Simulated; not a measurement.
# CH7N3O at 2 levels of theory: results, times and hardware

CH7N3O (SMILES NC(N)NO) has 12 atoms, and is taken here as neutral and with spin multiplicity 1. A run at the r²SCAN-D4/def2-SVP level (105 basis functions) took 1.9 s, on 2 threads of an Arm Neoverse V1.

Neighbour distances include: N–O 1.43 Å, C–N 1.44 to 1.46 Å, O–H 0.97 Å, N–H 1.01 to 1.02 Å. Single points, run with an electronic-structure code. Hardware for each run: 2 threads of an Arm Neoverse V1.

| Method | Basis | Energy (hartree) | Wall time | Notes |
| --- | --- | --- | --- | --- |
| r²SCAN-D4 | def2-SVP (105 functions) | −281.36702 | 1.9 s | no search from other starts |
| HF | STO-3G (32 functions) | −276.47022 | 0.16 s |  |

No ratio is drawn from the two times, since the runs differ in settings.

The r²SCAN-D4/def2-SVP run was launched with `dft run input.yaml --threads 2 --pin off --max-ram 4350MiB --events-out events.jsonl --progress --plain --runs-dir runs`.

Each time is the wall time of a single run on a host shared with other jobs, which makes it rough. The times of the program are those of a development build of December 2026. Unless noted, its times include a search for a lower state from other starts. The results hold for the settings shown, and need not be converged.
